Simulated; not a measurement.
# Timings for Ge4O4: PBE, RPA@PBE and more

Ge4O4 has 8 atoms, and is taken here as neutral and with spin multiplicity 1. A run at the RPA@PBE/def2-TZVP level (316 basis functions) finished in 18 s, on 4 threads of an Arm Neoverse V2, building on an earlier run. Every run below took under a minute.

Neighbour distances: Ge–O 1.79 to 1.80 Å. Single points, computed with an electronic-structure code. Settings: no search from other starts. Hardware for each run: 4 threads of an Arm Neoverse V2.

| Method | Basis | Energy (hartree) | Correlation energy (hartree) | HOMO–LUMO gap (eV) | Wall time | Notes |
| --- | --- | --- | --- | --- | --- | --- |
| PBE-D4 | def2-TZVP (316 functions) | −8607.74845 | – | 2.66 | 5.5 s | started from an earlier run |
| r²SCAN-D4 | def2-TZVP (316 functions) | −8609.10305 | – | 2.96 | 12 s | started from an earlier run |
| HF | STO-3G (92 functions) | −8502.49250 | – | 9.97 | 1.1 s |  |
| B3LYP-D4 | def2-TZVP (316 functions) | −8609.48950 | – | 4.08 | 15 s | started from an earlier run |
| BHLYP-D4 | def2-TZVP (316 functions) | −8609.08101 | – | 6.23 | 18 s | started from an earlier run |
| ωB97M-V | def2-TZVP (316 functions) | −8608.77583 | – | 8.42 | 32 s | started from an earlier run |
| MP2 | def2-TZVP (316 functions) | −8603.11959 | −1.83712 | – | 17 s | 40 frozen orbitals; started from an earlier run |
| RPA@PBE | def2-TZVP (316 functions) | −8603.83333 | −2.73012 | – | 18 s | 40 frozen orbitals; started from an earlier run |

No ratio to PBE-D4/def2-TZVP is drawn for the higher levels, because of a start from an earlier run.

The RPA@PBE/def2-TZVP run was launched with `dft run in.yaml --threads 4 --pin off --events-out ev --progress --plain --max-ram 4787MiB`.

Times are wall-clock times, each measured once on a host shared with other jobs, which makes it rough. The program was a development build of December 2026, and later builds may differ in speed. Results belong to these settings; their convergence is not shown here.
